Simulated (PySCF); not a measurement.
# Timings for C7H13S: M06 and M06-2X

C7H13S (SMILES CC(C)(C)C1CC1[S-]) has 21 atoms, and is taken here with a charge of −1 and with spin multiplicity 1. A run at the M06-2X/ma-def2-SVP level (213 basis functions) needed 1.8 min in PySCF, on 1 thread of an Intel Xeon at 2.5 GHz. Every run below took under five minutes.

Neighbour distances: C–S 1.77 Å, C–C 1.51 to 1.54 Å, C–H 1.08 to 1.09 Å. Single points, run with PySCF 2.14.0 (with in-house routines). Settings: density fitting. Each run used 1 thread of an Intel Xeon at 2.5 GHz.
- M06 (def2-SV(P), 142 functions): 41 s; energy −672.16527 hartree, HOMO–LUMO gap 4.54 eV
- M06-2X (ma-def2-SVP, 213 functions): 1.8 min; energy −672.29953 hartree, HOMO–LUMO gap 4.21 eV

No ratio is drawn from the two times, since the runs differ in settings. The highest filled level lies above zero in at least one run, where the extra charge is then held only by the finite basis.

Times are wall-clock times, each measured once on a shared host, where other jobs can slow it. Results belong to these settings; their convergence is not shown here.
